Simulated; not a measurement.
# CH5BF2N2: results and run times by method

CH5BF2N2 has 11 atoms, and is taken here with a charge of +1 and with spin multiplicity 2. A run at the ωB97M-V/def2-TZVP level (216 basis functions) took 32 s, on 4 threads of an Arm Neoverse V2. Every run below took under a minute.

Neighbour distances include: C–F 1.42 Å, B–F 1.33 Å, C–N 1.41 Å, B–N 1.39 Å. Single point with forces, run with an electronic-structure code. Settings: def2-mTZVP (129 functions); restricted open-shell. PBEsol took 17 s on 4 threads of an Arm Neoverse V2. Result: energy −373.33685 hartree.

Another geometry was used too. Neighbour distances include: C–F 1.49 Å, B–F 1.40 Å, C–N 1.48 Å, B–N 1.46 Å. The geometry need not be a minimum. Single point, computed with an electronic-structure code. Settings: def2-TZVP (216 functions); unrestricted. ωB97M-V took 32 s on 4 threads of an Arm Neoverse V2. Result: energy −374.89914 hartree.

The ωB97M-V/def2-TZVP run was launched with `dft run in.yaml --threads 4 --pin off --events-out ev --progress --plain --max-ram 10444MiB`.

Times are wall-clock times, each measured once on a shared host, where other jobs can slow it. The times of the program are those of a development build of December 2026. Unless noted, its times include a search for a lower state from other starts. Results belong to these settings; their convergence is not shown here.
